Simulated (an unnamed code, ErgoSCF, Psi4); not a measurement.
SnHOF at 16 levels of theory: results, times and hardware

SnHOF (SMILES [OH][Sn][F]) has 4 atoms, and is taken here as neutral and with spin multiplicity 1. A run at the CCSD(T)/def2-QZVPP level (226 basis functions) needed 86 s in the unnamed code, on 4 threads of an Arm Neoverse V2.

Neighbour distances: Sn–F 1.93 Å, Sn–O 1.97 Å, O–H 0.96 Å. Single points, computed with the unnamed code. Settings: core potential. Each one ran with 4 threads of an Arm Neoverse V2.

Method     Basis                       Energy (hartree)  Correlation energy (hartree)  HOMO–LUMO gap (eV)  Dipole (D)  Wall time  Notes
BLYP-D4    def2-TZVPP (126 functions)  −390.07564        –                             3.59                –           0.60 s
revPBE-D4  def2-TZVPP (126 functions)  −390.12445        –                             3.65                –           0.55 s
B97M-V     def2-TZVPP (126 functions)  −390.06428        –                             3.85                –           2.1 s
r²SCAN-D4  def2-TZVPP (126 functions)  −390.13058        –                             4.02                3.99        1.4 s      also forces
HSE06-D4   def2-TZVPP (126 functions)  −389.94663        –                             4.76                –           0.80 s
LC-ωPBE    def2-TZVPP (126 functions)  −390.05390        –                             10.06               –           0.70 s
PBE0-D4    def2-TZVPP (126 functions)  −389.95548        –                             5.52                –           0.70 s
PBE-QIDH   def2-TZVPP (126 functions)  −389.73196        –                             –                   –           1.4 s      6 frozen orbitals
RPA@PBE    def2-TZVPP (126 functions)  −389.49452        −1.16180                      –                   –           1.4 s      6 frozen orbitals
CCSD(T)    def2-TZVPP (126 functions)  −389.20472        −0.82044                      –                   –           9.0 s      6 frozen orbitals
CCSD(T)    def2-QZVPP (226 functions)  −389.45053        −1.05435                      –                   –           86 s       6 frozen orbitals

At the same numerical settings on the same kind of machine, PBE-QIDH/def2-TZVPP took about 0.64 times as long as B97M-V/def2-TZVPP, RPA@PBE/def2-TZVPP about 0.66 times and CCSD(T)/def2-TZVPP about 4.3 times. A ratio under one can come from fewer iterations or a quieter host. No ratio to B97M-V/def2-TZVPP is drawn for the other higher levels, because of different settings or a very short run.

Another geometry was used too. Neighbour distances: Sn–F 1.95 Å, Sn–O 1.96 Å, O–H 0.96 Å. Single points, computed with Psi4 1.11. Settings: density fitting; core potential.

Method     Basis                       Energy (hartree)  Correlation energy (hartree)  HOMO–LUMO gap (eV)  Dipole (D)  Notes
PBE-D4     def2-TZVPP (126 functions)  −389.96307        –                             3.91                1.66
r²SCAN-D4  def2-TZVPP (126 functions)  −390.13457        –                             4.30                1.69
ωB97M-V    def2-TZVPP (126 functions)  −390.03823        –                             9.79                1.88
MP2        def2-QZVPP (226 functions)  −389.46290        −1.06274                      –                   –           6 frozen orbitals; density fitting for correlation
CCSD(T)    def2-TZVPP (126 functions)  −389.20895        −0.82030                      –                   –           6 frozen orbitals; density fitting for correlation

No ratio to PBE-D4/def2-TZVPP is drawn for the higher levels, since the runs differ in hardware or settings.

Another geometry was used too. Neighbour distances: Sn–F 2.08 Å, Sn–O 2.02 Å, O–H 0.96 Å. Single points, run with ErgoSCF 3.8. Each run used 1 thread of an Intel Xeon 6975P-C (Granite Rapids).

Method  Basis                  Energy (hartree)  Dipole (D)
PBE     3-21G (51 functions)   −6172.84657       0.71
HF      3-21G (51 functions)   −6170.26259       1.66
PBE0    STO-3G (38 functions)  −6138.02543       0.70

No ratio to PBE/3-21G is drawn for PBE0/STO-3G, since the runs differ in settings.

The CCSD(T)/def2-QZVPP run was launched with:
    dft run in.yaml --threads 4 --pin off --events-out ev --progress --plain --max-ram 10444MiB

Each time is the wall time of a single run on a host shared with other jobs, which makes it rough. The times of the unnamed code are those of a development build of December 2026. Unless noted, its times include a search for a lower state from other starts. Results belong to these settings; their convergence is not shown here.
